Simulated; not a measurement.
# The cost of calculations on BGeH6

BGeH6 has 8 atoms, and is taken here as neutral and with spin multiplicity 2. A run at the CCSDT(Q)/cc-pVDZ level (71 basis functions) needed 16 s, on one NVIDIA H100 GPU and 2 threads of an AMD EPYC 7R13 (Zen 3).

Neighbour distances: Ge–H 1.54 Å, B–H 1.19 Å. No bond of normal length joins BH3 and GeH3, which come within 2.26 Å. The geometry need not be a minimum. Single points, run with an electronic-structure code. Settings: cc-pVDZ (71 functions).

| Method | Energy (hartree) | Correlation energy (hartree) | Dipole (D) | Wall time | Hardware | Notes |
| --- | --- | --- | --- | --- | --- | --- |
| PBE | −2104.91922 | – | – | 4.3 s | 1 thread, AMD EPYC 7R13 (Zen 3) | unrestricted |
| B97M-V | −2104.91680 | – | – | 13 s | 1 thread, AMD EPYC 7R13 (Zen 3) | unrestricted |
| r²SCAN | −2105.26614 | – | 0.75 | 9.5 s | 1 thread, AMD EPYC 7R13 (Zen 3) | unrestricted; also forces |
| HF | −2103.40533 | – | – | 1.1 s | 1 thread, AMD EPYC 7R13 (Zen 3) | unrestricted |
| B3LYP | −2105.36325 | – | – | 2.4 s | 1 thread, AMD EPYC 7R13 (Zen 3) | unrestricted |
| PBE0 | −2104.99396 | – | 0.69 | 3.0 s | 1 thread, AMD EPYC 7R13 (Zen 3) | unrestricted; also forces |
| ωB97M-V | −2105.14026 | – | 0.73 | 10 s | 1 thread, AMD EPYC 7R13 (Zen 3) | unrestricted; also forces |
| B2PLYP | −2104.83662 | – | – | 2.9 s | 1 thread, AMD EPYC 7R13 (Zen 3) | 15 frozen orbitals; unrestricted |
| RPA@PBE | −2103.78875 | −0.41140 | – | 7.0 s | 1 thread, AMD EPYC 7R13 (Zen 3) | 15 frozen orbitals; unrestricted |
| SC-NEVPT2(3,3) | −2103.59384 | – | – | 3.7 s | 1 thread, AMD EPYC 7R13 (Zen 3) | frozen core; restricted open-shell |
| CCSD(T) | −2103.64739 | −0.24206 | – | 14 s | 1 thread, AMD EPYC 7R13 (Zen 3) | 15 frozen orbitals; unrestricted; also forces |
| CCSDT(Q) | −2103.64850 | −0.24317 | – | 16 s | 1 × NVIDIA H100 + 2 threads, AMD EPYC 7R13 (Zen 3) | 15 frozen orbitals; unrestricted |

No ratio to PBE is drawn for the higher levels, because of different hardware or settings or searches for a lower state. CCSDT(Q) lies 1.11 millihartree below CCSD(T).

The CCSDT(Q) run was launched with `dft run in.yaml --threads 2 --pin off --events-out ev --progress --plain --max-ram 24576MiB --backend cuda --devices 0, --max-vram 18GiB`.

Times are wall-clock times, each measured once on a shared host, where other jobs can slow it. Other jobs may have used the GPU too. The times of the program are those of a development build of December 2026. Unless noted, its times include a search for a lower state from other starts. Results belong to these settings; their convergence is not shown here.
